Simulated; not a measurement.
What r²SCAN and HSE06 cost for Be2Se2

The system is an interface cell of composition Be2Se2. A run at the HSE06 level (4 atoms, 4×3×4 k mesh) took 12 s, on one NVIDIA H100 GPU and 2 threads of an AMD EPYC 7R13 (Zen 3).

Cell: 4 atoms, edges of 3.421, 4.838 and 3.760 Å, angles of 90°. Single points with forces, populations and analysis of states, run with an electronic-structure code. Settings: a 4×3×4 k mesh; no spin polarisation. Each run used one NVIDIA H100 GPU and 2 threads of an AMD EPYC 7R13 (Zen 3).

Method  Basis        Gap (eV)  Largest force (eV/Å)  Wall time  Notes
r²SCAN  PAW, 500 eV  1.94      0.045                 3.5 s      also fields on a grid
HSE06   PAW, 420 eV  2.32      0.043                 12 s

No ratio is drawn from the two times, since the runs differ in settings.

The HSE06 run was launched with:
    dft run in.yaml --threads 2 --pin off --max-ram 20900MiB --runs-dir r --events-out ev --progress --plain --backend cuda --devices 0, --max-vram 18GiB

Times are wall-clock times, each measured once on a shared host, where other jobs can slow it. Other jobs may have used the GPU too. The times of the program are those of a development build of December 2026. Gaps lie between the cell's highest filled and lowest empty level on the k mesh. The results hold for the settings shown, and need not be converged.
